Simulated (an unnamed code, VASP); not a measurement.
# Y4N2S3: results and run times by method

The system is a crystal of composition Y4N2S3. A relaxation of cell and atoms at the r²SCAN+rVV10 level (9 atoms, 6×6×4 k mesh) took 2.3 min in the unnamed code, on 4 threads of an Arm Neoverse V1.

Starting cell: 9 atoms, space group C2/m, edges of 6.663, 6.663 and 9.762 Å, angles of 126.6°, 126.6° and 33.1°, 20.56 Å³ per atom. Relaxation of cell and atoms, run with the unnamed code. Settings: plane waves to 500 eV with PAW; a 6×6×4 k mesh; no spin polarisation. r²SCAN+rVV10 took 2.3 min on 4 threads of an Arm Neoverse V1. Result: relaxed volume 21.02 Å³/atom, gap 1.68 eV.

The cell is the same as at the start above. Single point with forces and stress, computed with VASP 6.6.1. Settings: plane waves to 600 eV with PAW (N, S, Y_sv); a 6×6×4 k mesh; no spin polarisation; PBEsol. Result: gap 1.27 eV, pressure −0.1 GPa, largest force 0.009 eV/Å.

The r²SCAN+rVV10 run was launched with `dft run input.yaml --threads 4 --pin off --max-ram 4608MiB --backend cpu --events-out ev --progress --plain --runs-dir out`.

Each time is the wall time of a single run on a shared host, where other jobs can slow it. The times of the unnamed code are those of a development build of December 2026. Gaps are read on the k mesh, which can miss the band edges. Results belong to these settings; their convergence is not shown here.
